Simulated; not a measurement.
How long does BHLYP take for BGeH4OCl?

BGeH4OCl (SMILES O[B](Cl)[GeH3]) has 8 atoms, and is taken here as neutral and with spin multiplicity 1. A geometry optimisation at the BHLYP-D4/def2-SVPD level (140 basis functions) took 51 s, on 1 thread of an Intel Xeon Platinum 8488C (Sapphire Rapids). Every run below took under a minute.

Neighbour distances at the start include: B–Ge 2.08 Å, B–Cl 1.78 Å, B–O 1.36 Å, Ge–H 1.55 to 1.56 Å. Geometry optimisations, run with an electronic-structure code. Settings: def2-SVPD (140 functions). Each run used 1 thread of an Intel Xeon Platinum 8488C (Sapphire Rapids).

Method    Energy (hartree)  Dipole (D)  Wall time
HF        −2636.35712       2.55        41 s
BHLYP-D4  −2639.23487       2.31        51 s

No cost ratio is given, because of possibly different numbers of steps.

The BHLYP-D4 run was launched with:
    dft run input.yaml --threads 1 --pin off --max-ram 2560MiB --backend cpu --events-out ev --progress --plain --runs-dir out

Times are wall-clock times, each measured once on a host shared with other jobs, which makes it rough. The times of the program are those of a development build of December 2026. Unless noted, its times include a search for a lower state from other starts. The results hold for the settings shown, and need not be converged.
